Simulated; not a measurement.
# The cost of calculations on Zn15GeO16

The system is a supercell of composition Zn15GeO16 with a charge of +1 per cell. A run at the HSE06 level (32 atoms, 1×1×1 shifted k mesh) needed 75 s, on 8 threads of an Intel Xeon Platinum 8259CL (Cascade Lake), building on an earlier run. Every run below took under five minutes.

Cell: 32 atoms, edges of 6.560, 6.560 and 10.588 Å, angles of 90°, 90° and 120°, 12.33 Å³ per atom. Single points with forces, computed with an electronic-structure code. Settings: a 1×1×1 shifted k mesh; spin-polarised; total moment held. Each one ran with 8 threads of an Intel Xeon Platinum 8259CL (Cascade Lake).
- PBE (plane waves to 550 eV with PAW (an earlier set)): 8.1 s; gap 0.31 eV, largest force 0.021 eV/Å, net moment 1.00 μB
- r²SCAN (plane waves to 500 eV with PAW (an earlier set)): 12 s; gap 0.56 eV, largest force 0.148 eV/Å, net moment 1.00 μB
- HSE06 (plane waves to 420 eV with PAW (an earlier set); started from an earlier run; also populations, field gradients and analysis of states): 75 s; gap 1.28 eV, largest force 0.167 eV/Å, net moment 1.00 μB

No ratio to PBE is drawn for r²SCAN or HSE06, since the runs differ in settings. At one k point in this cell, the results of HSE06 may be off.

The HSE06 run was launched with `dft run input.yaml --threads 8 --pin off --max-ram 18841MiB --backend cpu --events-out ev --progress --plain --runs-dir out`.

Each time is the wall time of a single run on a shared host, where other jobs can slow it. The times of the program are those of a development build of December 2026. With spin, its times can include a search for a lower state. Gaps lie between the cell's highest filled and lowest empty level on the k mesh. The 1×1×1 mesh is coarse, and a denser one would cost more. The results hold for the settings shown, and need not be converged.
